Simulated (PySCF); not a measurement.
# C4H11NP2 at 2 levels of theory: results, times and hardware

C4H11NP2 (SMILES NP1CCPCC1) has 18 atoms, and is taken here as neutral and with spin multiplicity 1. A TDDFT calculation at the PBE0/def2-SVPD level (236 basis functions) took 43 s in PySCF, on 1 thread of an Arm Neoverse V1.

Neighbour distances include: P–N 1.72 Å, C–P 1.86 Å, C–C 1.52 Å, P–H 1.40 Å. TDDFT calculations with polarisability, computed with PySCF 2.14.0 (with in-house routines). Settings: def2-SVPD (236 functions); density fitting. Each one ran with 1 thread of an Arm Neoverse V1.
- PBE0 (6 singlets and 2 triplets): 43 s; lowest singlet excitation 5.18 eV, HOMO–LUMO gap 6.39 eV
- mPW1PW91 (6 singlets and 5 triplets; continuum solvent, dichloromethane): 47 s; lowest singlet excitation 5.38 eV, HOMO–LUMO gap 6.61 eV

No cost ratio is given, since the runs differ in settings.

Each time is the wall time of a single run on a shared host, where other jobs can slow it. The results hold for the settings shown, and need not be converged.
